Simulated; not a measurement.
# How long does PBE0 take for C2H7MoNO2?

C2H7MoNO2 has 13 atoms, and is taken here with a charge of +1 and with spin multiplicity 2. A run at the PBE0/def2-SVPD level (196 basis functions) finished in 23 s, on 2 threads of an Arm Neoverse V2. Every run below took under five minutes.

Neighbour distances include: Mo–O 1.68 to 1.88 Å, Mo–N 1.72 Å, Mo–C 2.11 Å, C–N 1.42 Å. Single point with forces, run with an electronic-structure code. Settings: def2-TZVPP (309 functions); unrestricted; core potential. CAM-B3LYP took 83 s on 4 threads of an Arm Neoverse V2. Result: energy −353.54482 hartree.

Neighbour distances include: Mo–O 1.68 to 1.88 Å, Mo–N 1.72 Å, Mo–C 2.11 Å, C–N 1.42 Å. Single point, run with an electronic-structure code. Settings: def2-SVPD (196 functions); unrestricted; core potential. PBE0 took 23 s on 2 threads of an Arm Neoverse V2. Result: energy −353.04187 hartree.

The PBE0/def2-SVPD run was launched with `dft run input.yaml --threads 2 --pin off --max-ram 6090MiB --events-out events.jsonl --progress --plain --runs-dir runs`.

Times are wall-clock times, each measured once on a host shared with other jobs, which makes it rough. The program was a development build of December 2026, and later builds may differ in speed. Unless noted, its times include a search for a lower state from other starts. Results belong to these settings; their convergence is not shown here.
